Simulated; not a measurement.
# The cost of calculations on C2H4FNO

C2H4FNO (SMILES NC(F)=CO) has 9 atoms, and is taken here as neutral and with spin multiplicity 1. A run at the CCSD(T)/def2-TZVPP level (211 basis functions) took 2.5 min, on 2 threads of an Arm Neoverse V1. Every run below took under five minutes.

Neighbour distances include: C–F 1.36 Å, C–O 1.35 Å, C–N 1.39 Å, C–C 1.33 Å. Single points, run with an electronic-structure code. Hardware for each run: 2 threads of an Arm Neoverse V1.

| Method | Basis | Energy (hartree) | Correlation energy (hartree) | HOMO–LUMO gap (eV) | Dipole (D) | Wall time | Notes |
| --- | --- | --- | --- | --- | --- | --- | --- |
| BLYP-D4 | def2-TZVPP (211 functions) | −308.48863 | – | 4.82 | – | 2.7 s |  |
| revPBE-D4 | def2-TZVPP (211 functions) | −308.46617 | – | 4.96 | – | 2.5 s |  |
| B97M-V | def2-TZVPP (211 functions) | −308.47221 | – | 5.51 | – | 12 s |  |
| r²SCAN-D4 | def2-TZVPP (211 functions) | −308.38891 | – | 5.52 | 2.11 | 6.0 s | also forces |
| HSE06-D4 | def2-TZVPP (211 functions) | −308.20204 | – | 6.35 | – | 3.8 s |  |
| PBE0-D4 | def2-TZVPP (211 functions) | −308.21665 | – | 7.12 | – | 3.2 s |  |
| r²SCANh-D4 | def2-TZVPP (211 functions) | −308.37100 | – | 6.38 | – | 6.0 s |  |
| B2PLYP | def2-TZVPP (211 functions) | −308.32814 | – | – | – | 6.5 s | 5 frozen orbitals |
| MP2 | def2-QZVPP (405 functions) | −308.02163 | −1.09561 | – | – | 25 s | 5 frozen orbitals |
| RPA@PBE | def2-TZVPP (211 functions) | −308.42426 | −1.56977 | – | – | 7.0 s | 5 frozen orbitals |
| CCSD(T) | def2-TZVPP (211 functions) | −307.98747 | −1.07523 | – | – | 2.5 min | 5 frozen orbitals |

On like hardware and at like settings, B2PLYP/def2-TZVPP took about 2.4 times as long as BLYP-D4/def2-TZVPP, RPA@PBE/def2-TZVPP about 2.6 times and CCSD(T)/def2-TZVPP about 57 times. No ratio to BLYP-D4/def2-TZVPP is drawn for r²SCAN-D4/def2-TZVPP or MP2/def2-QZVPP, since the runs differ in settings.

The CCSD(T)/def2-TZVPP run was launched with `dft run in.yaml --threads 2 --pin off --events-out ev --progress --plain --max-ram 4352MiB`.

Each time is the wall time of a single run on a host shared with other jobs, which makes it rough. The times of the program are those of a development build of December 2026. Unless noted, its times include a search for a lower state from other starts. The results hold for the settings shown, and need not be converged.
